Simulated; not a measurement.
# What PBE and CCSD(T) cost for SiH2S

SiH2S has 4 atoms, and is taken here as neutral and with spin multiplicity 1. A run at the CCSD(T)/def2-QZVPP level (200 basis functions) took 18 s, on 1 thread of an Arm Neoverse V1. Every run below took under a minute.

Neighbour distances: Si–S 1.94 Å, Si–H 1.49 Å. Single points, computed with an electronic-structure code.

| Method | Basis | Energy (hartree) | Correlation energy (hartree) | HOMO–LUMO gap (eV) | Dipole (D) | Wall time | Hardware | Notes |
| --- | --- | --- | --- | --- | --- | --- | --- | --- |
| PBE | cc-pVDZ (46 functions) | −688.55402 | – | 2.64 | – | 0.54 s | 1 thread, AMD EPYC 7R13 (Zen 3) |  |
| r²SCAN | cc-pVDZ (46 functions) | −688.82359 | – | – | 2.60 | 1.2 s | 1 thread, AMD EPYC 7R13 (Zen 3) | also forces |
| HF | cc-pVDZ (46 functions) | −687.62605 | – | – | – | 0.49 s | 1 thread, AMD EPYC 7R13 (Zen 3) | unrestricted |
| B3LYP | cc-pVDZ (46 functions) | −688.91662 | – | – | – | 0.54 s | 1 thread, AMD EPYC 7R13 (Zen 3) |  |
| PBE0 | cc-pVDZ (46 functions) | −688.61589 | – | 4.61 | 2.67 | 0.70 s | 1 thread, AMD EPYC 7R13 (Zen 3) | also forces |
| ωB97M-V | cc-pVDZ (46 functions) | −688.83159 | – | 8.72 | 2.71 | 2.2 s | 1 thread, AMD EPYC 7R13 (Zen 3) | also forces |
| B2PLYP | cc-pVDZ (46 functions) | −688.61133 | – | – | – | 0.81 s | 1 thread, AMD EPYC 7R13 (Zen 3) | 10 frozen orbitals |
| RPA@PBE | cc-pVDZ (46 functions) | −688.00479 | −0.39907 | – | – | 0.76 s | 1 thread, AMD EPYC 7R13 (Zen 3) | 10 frozen orbitals |
| CCSD(T) | cc-pVDZ (46 functions) | −687.88675 | −0.26070 | – | – | 1.2 s | 1 thread, AMD EPYC 7R13 (Zen 3) | 10 frozen orbitals; also forces |
| CCSD(T) | def2-QZVPP (200 functions) | −688.02518 | −0.35523 | – | – | 18 s | 1 thread, Arm Neoverse V1 | 10 frozen orbitals |
| BCCD(T) | cc-pVDZ (46 functions) | −687.88668 | −0.26063 | – | – | 0.52 s | 1 thread, AMD EPYC 7R13 (Zen 3) | 10 frozen orbitals |
| CCSDT(Q) | cc-pVDZ (46 functions) | −687.88846 | −0.26241 | – | – | 3.6 s | 1 thread, AMD EPYC 7R13 (Zen 3) | 10 frozen orbitals |
| CCSDTQ | cc-pVDZ (46 functions) | −687.88839 | −0.26234 | – | – | 12 s | 1 × NVIDIA H100 + 2 threads, AMD EPYC 7R13 (Zen 3) | 10 frozen orbitals |

At the same numerical settings on the same kind of machine, ωB97M-V/cc-pVDZ took about 1.8 times as long as r²SCAN/cc-pVDZ. No ratio to r²SCAN/cc-pVDZ is drawn for the other higher levels, because of different hardware or settings, a very short run or possibly different loads on the hosts. CCSDTQ/cc-pVDZ lies 1.64 millihartree below CCSD(T)/cc-pVDZ.

Neighbour distances at the start: Si–S 1.94 Å, Si–H 1.48 Å. Geometry optimisations, computed with an electronic-structure code.

| Method | Basis | Energy (hartree) | Correlation energy (hartree) | Dipole (D) | Wall time | Hardware | Notes |
| --- | --- | --- | --- | --- | --- | --- | --- |
| PBE-D4 | def2-TZVPP (112 functions) | −688.58470 | – | 2.46 | 4.3 s | 2 threads, Arm Neoverse V2 |  |
| r²SCAN-D4 | def2-TZVPP (112 functions) | −688.84983 | – | 2.62 | 7.1 s | 2 threads, Arm Neoverse V2 |  |
| B3LYP-D4 | def2-TZVPP (112 functions) | −688.95001 | – | 2.66 | 4.4 s | 2 threads, Arm Neoverse V2 |  |
| B2PLYP | def2-TZVPP (112 functions) | −688.65725 | – | – | 16 s | 2 threads, Arm Neoverse V2 | 10 frozen orbitals |
| MP2 | def2-TZVPP (112 functions) | −687.93682 | −0.28679 | – | 4.8 s | 2 threads, Intel Xeon Platinum 8581C (Emerald Rapids) | 10 frozen orbitals |
| CCSD(T) | cc-pV(T+d)Z | −687.99459 | −0.33233 | – | 45 s | 2 threads, Arm Neoverse V2 | 10 frozen orbitals |

No ratio to PBE-D4/def2-TZVPP is drawn for the higher levels, because of different hardware or settings or possibly different numbers of steps.

The CCSD(T)/def2-QZVPP run was launched with `dft run in.yaml --threads 1 --pin off --events-out ev --progress --plain --max-ram 2393MiB`.

Times are wall-clock times, each measured once on a host shared with other jobs, which makes it rough. Other jobs may have used the GPU too. The times of the program are those of a development build of December 2026. Unless noted, its times include a search for a lower state from other starts. The results hold for the settings shown, and need not be converged.
